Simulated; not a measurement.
# Timings for C5H7NSe: r²SCAN, CCSD(T) and more

C5H7NSe (SMILES Cc1c[se]c(N)c1) has 14 atoms, and is taken here as neutral and with spin multiplicity 1. A run at the CCSD(T)/def2-SVP level (151 basis functions) needed 4.3 min, on 2 threads of an AMD EPYC (Zen 3). Every run below took under five minutes.

Neighbour distances include: C–Se 1.89 to 1.90 Å, C–N 1.39 Å, C–C 1.37 to 1.51 Å, N–H 1.02 Å. Single points, run with an electronic-structure code. Hardware for each run: 2 threads of an AMD EPYC (Zen 3).

| Method | Basis | Energy (hartree) | Correlation energy (hartree) | Wall time | Notes |
| --- | --- | --- | --- | --- | --- |
| MP2 | def2-TZVPP (332 functions) | −2649.06934 | −1.29763 | 79 s | 15 frozen orbitals |
| CCSD(T) | def2-SVP (151 functions) | −2648.35592 | −1.15885 | 4.3 min | 15 frozen orbitals |

No ratio is drawn from the two times, since the runs differ in settings.

Another geometry was used too. Neighbour distances include: C–Se 1.87 to 1.88 Å, C–N 1.38 Å, C–C 1.35 to 1.49 Å, N–H 1.01 Å. Single point, computed with an electronic-structure code. Settings: def2-SVP (151 functions); no search from other starts. r²SCAN-D4 took 9.3 s on 2 threads of an AMD EPYC (Zen 3). Result: energy −2650.40908 hartree, HOMO–LUMO gap 4.10 eV.

The CCSD(T)/def2-SVP run was launched with `dft run input.yaml --threads 2 --pin off --max-ram 5220MiB --events-out events.jsonl --progress --plain --runs-dir runs`.

Each time is the wall time of a single run on a shared host, where other jobs can slow it. The program was a development build of December 2026, and later builds may differ in speed. Unless noted, its times include a search for a lower state from other starts. The results hold for the settings shown, and need not be converged.
